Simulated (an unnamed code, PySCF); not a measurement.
How long does CCSD(T) take for C5H7BO3?

C5H7BO3 (SMILES O=C1CCC=C1B(O)O) has 16 atoms, and is taken here as neutral and with spin multiplicity 1. A run at the CCSD(T)/def2-SVP level (161 basis functions) needed 81 s in the unnamed code, on 4 threads of an Arm Neoverse V1.

Neighbour distances include: C–O 1.21 Å, B–O 1.36 to 1.37 Å, C–C 1.35 to 1.54 Å, B–C 1.57 Å. Single points, computed with the unnamed code. Each one ran with 4 threads of an Arm Neoverse V1.

Method   Basis                       Energy (hartree)  Correlation energy (hartree)  Wall time  Notes
MP2      def2-TZVPP (377 functions)  −444.57197        −1.59008                      15 s       9 frozen orbitals
CCSD(T)  def2-SVP (161 functions)    −443.84673        −1.37992                      81 s       9 frozen orbitals

No ratio is drawn from the two times, since the runs differ in settings.

Another geometry was used too. Neighbour distances include: C–O 1.21 Å, B–O 1.35 Å, C–C 1.34 to 1.53 Å, B–C 1.58 Å. NMR calculation, run with PySCF 2.14.0 (with in-house routines). Settings: pcSseg-1 (188 functions); density fitting; PBE0. Result: mean C shielding 62.4 ppm, mean H shielding 27.32 ppm, HOMO–LUMO gap 5.76 eV.

Neighbour distances include: C–O 1.21 Å, B–O 1.35 Å, C–C 1.34 to 1.53 Å, B–C 1.58 Å. Single point, run with the unnamed code. Settings: def2-SVP (161 functions); no search from other starts. r²SCAN-D4 took 2.4 s on 4 threads of an Arm Neoverse V1. Result: energy −444.79811 hartree.

The CCSD(T)/def2-SVP run was launched with:
    dft run input.yaml --threads 4 --pin off --max-ram 7830MiB --events-out events.jsonl --progress --plain --runs-dir runs

Times are wall-clock times, each measured once on a shared host, where other jobs can slow it. The unnamed code was a development build of December 2026, and later builds may differ in speed. Unless noted, its times include a search for a lower state from other starts. Results belong to these settings; their convergence is not shown here.
